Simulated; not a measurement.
What HF and r²SCAN cost for CH5BLiS

CH5BLiS (SMILES [Li][CH2]B[SH2+]) has 9 atoms, and is taken here with a charge of +1 and with spin multiplicity 1. A run at the r²SCAN-D4/def2-SVP level (80 basis functions) needed 1.9 s, on 1 thread of an Intel Xeon Platinum 8259CL (Cascade Lake).

Neighbour distances include: B–S 1.96 Å, B–C 1.44 Å, Li–C 2.07 Å, S–H 1.34 Å. Single points, run with an electronic-structure code. Each one ran with 1 thread of an Intel Xeon Platinum 8259CL (Cascade Lake).

Method     Basis                    Energy (hartree)  Wall time  Notes
r²SCAN-D4  def2-SVP (80 functions)  −471.18856        1.9 s      no search from other starts
HF         STO-3G (29 functions)    −465.03402        0.20 s

No cost ratio is given, since the runs differ in settings.

The r²SCAN-D4/def2-SVP run was launched with:
    dft run input.yaml --threads 1 --pin off --max-ram 2610MiB --events-out events.jsonl --progress --plain --runs-dir runs

Each time is the wall time of a single run on a shared host, where other jobs can slow it. The program was a development build of December 2026, and later builds may differ in speed. Unless noted, its times include a search for a lower state from other starts. Results belong to these settings; their convergence is not shown here.
